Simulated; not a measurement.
# C2H8BFO: results and run times by method

C2H8BFO has 13 atoms, and is taken here as neutral and with spin multiplicity 1. A geometry optimisation at the B3LYP-D4/6-31G* level (91 basis functions) needed 2.6 min, on 2 threads of an Intel Xeon at 2.5 GHz (Skylake/Cascade Lake). Every run below took under five minutes.

Neighbour distances at the start include: B–F 1.34 Å, C–O 1.43 Å, B–C 1.56 Å, O–H 0.99 Å. No bond of normal length joins CH4BF and CH4O, which come within 1.87 Å. Geometry optimisation, computed with an electronic-structure code. Settings: 6-31G* (91 functions). B3LYP-D4 took 2.6 min on 2 threads of an Intel Xeon at 2.5 GHz (Skylake/Cascade Lake). Result: energy −281.00267 hartree, dipole 3.93 D.

Neighbour distances at the start include: B–F 1.33 Å, C–O 1.41 Å, B–C 1.59 Å, O–H 0.97 Å. No bond of normal length joins CH4BF and CH4O, which come within 2.15 Å. Geometry optimisation, computed with an electronic-structure code. Settings: 6-31G* (91 functions). HF took 75 s on 1 thread of an Arm Neoverse V1. Result: energy −279.42024 hartree, dipole 2.52 D.

The B3LYP-D4 run was launched with `dft run input.yaml --threads 2 --pin off --max-ram 3072MiB --backend cpu --events-out ev --progress --plain --runs-dir out`.

Times are wall-clock times, each measured once on a host shared with other jobs, which makes it rough. The times of the program are those of a development build of December 2026. Unless noted, its times include a search for a lower state from other starts. Results belong to these settings; their convergence is not shown here.
